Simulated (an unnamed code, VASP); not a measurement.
K8Mg8NF24: results and run times by method

The system is a supercell of composition K8Mg8NF24 with a charge of −1 per cell. A run at the r²SCAN level (41 atoms, 1×1×1 shifted k mesh) took 5.5 s in the unnamed code, on one NVIDIA GB300 GPU and 8 threads of an Arm Neoverse V2.

Cell: 41 atoms, edges of 7.983 Å, angles of 90°, 12.41 Å³ per atom. Single point with forces, populations and analysis of states, run with the unnamed code. Settings: plane waves to 500 eV with PAW; a 1×1×1 shifted k mesh; no spin polarisation; symmetry off. r²SCAN took 5.5 s on one NVIDIA GB300 GPU and 8 threads of an Arm Neoverse V2. Result: no gap, largest force 0.085 eV/Å.

The cell is the same as above. Single point with forces, stress and fields on a grid, run with VASP 6.6.1. Settings: plane waves to 520 eV with PAW (F, K_sv, Mg, N); a 1×1×1 shifted k mesh; no spin polarisation; symmetry off. PBEsol result: largest force 0.038 eV/Å.

The r²SCAN run was launched with:
    dft run in.yaml --threads 8 --pin off --max-ram 118750MiB --runs-dir r --events-out ev --progress --plain --backend cuda --devices 0,

Times are wall-clock times, each measured once on a host shared with other jobs, which makes it rough. Other jobs may have used the GPU too. The unnamed code was a development build of December 2026, and later builds may differ in speed. The 1×1×1 mesh is coarse, and a denser one would cost more. Results belong to these settings; their convergence is not shown here.
